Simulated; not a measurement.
# Timings for MoSi4H12O4: PBE, PBE0 and more

MoSi4H12O4 has 21 atoms, and is taken here with a charge of −1 and with spin multiplicity 4, which need not be its ground state. A run at the PBE0-D4/def2-TZVP level (384 basis functions) needed 58 s, on 4 threads of an Arm Neoverse V1. Every run below took under a minute.

Neighbour distances: Mo–Si 3.30 to 3.31 Å, Mo–O 1.88 to 1.95 Å, Si–O 1.68 to 1.71 Å, Si–H 1.50 to 1.51 Å. Single points, computed with an electronic-structure code. Settings: def2-TZVP (384 functions); unrestricted; no search from other starts; core potential. Hardware for each run: 4 threads of an Arm Neoverse V1.

| Method | Energy (hartree) | Wall time | Notes |
| --- | --- | --- | --- |
| PBE-D4 | −1533.85246 | 20 s | started from an earlier run |
| r²SCAN-D4 | −1534.53839 | 41 s | started from an earlier run |
| PBE0-D4 | −1533.92093 | 58 s |  |

No ratio to PBE-D4 is drawn for r²SCAN-D4 or PBE0-D4, because of different settings or a start from an earlier run. The highest filled level lies above zero in at least one run, where the extra charge is then held only by the finite basis.

The PBE0-D4 run was launched with `dft run in.yaml --threads 4 --pin off --events-out ev --progress --plain --max-ram 6963MiB`.

Times are wall-clock times, each measured once on a shared host, where other jobs can slow it. The program was a development build of December 2026, and later builds may differ in speed. The results hold for the settings shown, and need not be converged.
